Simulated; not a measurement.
What PBE and RPA@PBE cost for NiCd5Se4Cl4

NiCd5Se4Cl4 has 14 atoms, and is taken here as neutral and with spin multiplicity 1. A run at the RPA@PBE/def2-SVP level (386 basis functions) finished in 39 s, on one NVIDIA H100 GPU and 2 threads of an AMD EPYC 7R13 (Zen 3), building on an earlier run. Every run below took under a minute.

Neighbour distances include: Cd–Cd 3.23 to 3.39 Å, Cd–Se 2.53 to 2.68 Å, Ni–Cd 2.73 to 3.28 Å, Cd–Cl 2.33 to 2.86 Å. Single points, computed with an electronic-structure code. Settings: no search from other starts; core potential; started from an earlier run. Each one ran with one NVIDIA H100 GPU and 2 threads of an AMD EPYC 7R13 (Zen 3).

Method      Basis                      Energy (hartree)  Correlation energy (hartree)  HOMO–LUMO gap (eV)  Wall time  Notes
PBE-D4      def2-TZVP (585 functions)  −13792.50290      –                             0.64                16 s       density fitting
revPBE-D4   def2-TZVP (585 functions)  −13793.94155      –                             0.66                12 s       density fitting
r²SCAN-D4   def2-TZVP (585 functions)  −13795.00209      –                             0.94                16 s       density fitting
PBE0-D4     def2-TZVP (585 functions)  −13792.87009      –                             3.01                18 s       density fitting
r²SCANh-D4  def2-TZVP (585 functions)  −13794.87562      –                             1.89                29 s       density fitting
PBE-QIDH    def2-TZVP (585 functions)  −13790.44277      –                             –                   18 s       61 frozen orbitals; density fitting
MP2         def2-SVP (386 functions)   −13780.66712      −3.75652                      –                   49 s       61 frozen orbitals
RPA@PBE     def2-SVP (386 functions)   −13781.90514      −5.34922                      –                   39 s       61 frozen orbitals

No ratio to PBE-D4/def2-TZVP is drawn for the higher levels, because of different settings or a start from an earlier run. A busy host probably lengthened the runs of PBE-D4/def2-TZVP, PBE0-D4/def2-TZVP and r²SCANh-D4/def2-TZVP.

The RPA@PBE/def2-SVP run was launched with:
    dft run in.yaml --threads 2 --pin off --events-out ev --progress --plain --max-ram 32768MiB --backend cuda --devices 0, --max-vram 18GiB

Each time is the wall time of a single run on a host shared with other jobs, which makes it rough. Other jobs may have used the GPU too. The program was a development build of December 2026, and later builds may differ in speed. The results hold for the settings shown, and need not be converged.
